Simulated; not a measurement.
The cost of calculations on K3TaTe4

The system is a crystal of composition K3TaTe4. A run at the r²SCAN level (8 atoms, 4×4×4 k mesh) took 51 s, on 1 thread of an Arm Neoverse V2. Every run below took under a minute.

Cell: 8 atoms, space group P-43m, edges of 8.571 Å, angles of 90°, 78.70 Å³ per atom. Single points with forces and stress, run with an electronic-structure code. Settings: no spin polarisation. Hardware for each run: 1 thread of an Arm Neoverse V2.

Method  Basis        k mesh  Gap (eV)  Pressure (GPa)  Largest force (eV/Å)  Wall time
PBE     PAW, 420 eV  2×2×2   2.11      0.0             0.000                 6.2 s
r²SCAN  PAW, 500 eV  4×4×4   2.40      −0.2            0.212                 51 s

No cost ratio is given, since the runs differ in settings.

The r²SCAN run was launched with:
    dft run input.yaml --threads 1 --pin off --max-ram 2560MiB --backend cpu --events-out ev --progress --plain --runs-dir out

Each time is the wall time of a single run on a shared host, where other jobs can slow it. The times of the program are those of a development build of December 2026. Gaps are read on the k mesh, which can miss the band edges. The results hold for the settings shown, and need not be converged.
